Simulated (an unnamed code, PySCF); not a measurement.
What r²SCAN and CCSD(T) cost for C4H5F3Ge

C4H5F3Ge (SMILES CC#[C][GeH2][C](F)(F)F) has 13 atoms, and is taken here as neutral and with spin multiplicity 1. A run at the CCSD(T)/def2-SVP level (155 basis functions) took 68 s in the unnamed code, on 4 threads of an Arm Neoverse V1.

Neighbour distances include: Ge–C 1.88 to 2.00 Å, C–F 1.35 Å, C–C 1.22 to 1.45 Å, Ge–H 1.53 Å. Single points, run with the unnamed code. Hardware for each run: 4 threads of an Arm Neoverse V1.

Method   Basis                       Energy (hartree)  Correlation energy (hartree)  Wall time  Notes
MP2      def2-TZVPP (335 functions)  −2529.83496       −1.62835                      11 s       16 frozen orbitals
CCSD(T)  def2-SVP (155 functions)    −2528.76496       −1.37172                      68 s       16 frozen orbitals

No cost ratio is given, since the runs differ in settings.

Another geometry was used too. Neighbour distances include: Ge–C 1.88 to 2.00 Å, C–F 1.35 Å, C–C 1.21 to 1.44 Å, Ge–H 1.50 Å. TDDFT calculation with polarisability, computed with PySCF 2.14.0 (with in-house routines). Settings: def2-SVPD (227 functions); density fitting; PBE0 (6 singlets and 2 triplets). Result: lowest singlet excitation 6.02 eV, HOMO–LUMO gap 7.83 eV.

Another geometry was used too. Neighbour distances include: Ge–C 1.88 to 2.00 Å, C–F 1.34 to 1.35 Å, C–C 1.21 to 1.44 Å, Ge–H 1.50 Å. Single point, computed with the unnamed code. Settings: def2-SVP (155 functions); no search from other starts. r²SCAN-D4 took 2.1 s on 4 threads of an Arm Neoverse V1. Result: energy −2531.07764 hartree.

The CCSD(T)/def2-SVP run was launched with:
    dft run input.yaml --threads 4 --pin off --max-ram 7830MiB --events-out events.jsonl --progress --plain --runs-dir runs

Each time is the wall time of a single run on a host shared with other jobs, which makes it rough. The times of the unnamed code are those of a development build of December 2026. Unless noted, its times include a search for a lower state from other starts. Results belong to these settings; their convergence is not shown here.
